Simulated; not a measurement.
# LuLaO3 at 2 levels of theory: results, times and hardware

The system is a crystal of composition LuLaO3. A run at the r²SCAN level (20 atoms, 4×3×4 k mesh) finished in 1.8 min, on 1 thread of an Intel Xeon Platinum 8375C (Ice Lake).

Cell: 20 atoms, space group Pnma, edges of 5.971, 8.322 and 5.786 Å, angles of 90°, 14.38 Å³ per atom. Single points with forces and stress, run with an electronic-structure code. Settings: no spin polarisation.

| Method | Basis | k mesh | Gap (eV) | Pressure (GPa) | Largest force (eV/Å) | Wall time | Hardware | Notes |
| --- | --- | --- | --- | --- | --- | --- | --- | --- |
| PBE | PAW, 420 eV | 4×2×4 | 4.04 | 5.6 | 0.237 | 61 s | 1 thread, Arm Neoverse V2 |  |
| r²SCAN | PAW, 500 eV | 4×3×4 | 4.58 | 2.8 | 0.135 | 1.8 min | 1 thread, Intel Xeon Platinum 8375C (Ice Lake) | also populations, fields on a grid and field gradients |

No cost ratio is given, since the runs differ in hardware and settings.

The r²SCAN run was launched with `dft run input.yaml --threads 1 --pin off --max-ram 2560MiB --backend cpu --events-out ev --progress --plain --runs-dir out`.

Each time is the wall time of a single run on a host shared with other jobs, which makes it rough. The program was a development build of December 2026, and later builds may differ in speed. Gaps are read on the k mesh, which can miss the band edges. The results hold for the settings shown, and need not be converged.
